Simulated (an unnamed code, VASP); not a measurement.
Ir9: PBE and r²SCAN

The system is a slab of composition Ir9. A run at the r²SCAN level (9 atoms, 12×12×1 k mesh) finished in 33 s in the unnamed code, on 4 threads of an Arm Neoverse V1.

Starting cell: 9 atoms, edges of 2.737, 2.737 and 31.482 Å, angles of 90°. Relaxation of the atoms, computed with VASP 6.6.1. Settings: plane waves to 450 eV with PAW (Ir); a 12×12×1 k mesh; no spin polarisation; PBE. Result: no gap.

Another structure of this composition: 9 atoms, edges of 2.719, 2.719 and 31.380 Å, angles of 90°. Single point with forces, run with the unnamed code. Settings: plane waves to 500 eV with PAW (an earlier set); a 12×12×1 k mesh; no spin polarisation. r²SCAN took 33 s on 4 threads of an Arm Neoverse V1. Result: no gap, largest force 1.170 eV/Å.

The forces show that the atoms are well away from equilibrium.

The r²SCAN run was launched with:
    dft run input.yaml --threads 4 --pin off --max-ram 10240MiB --backend cpu --events-out ev --progress --plain --runs-dir out

Each time is the wall time of a single run on a host shared with other jobs, which makes it rough. The unnamed code was a development build of December 2026, and later builds may differ in speed. The results hold for the settings shown, and need not be converged.
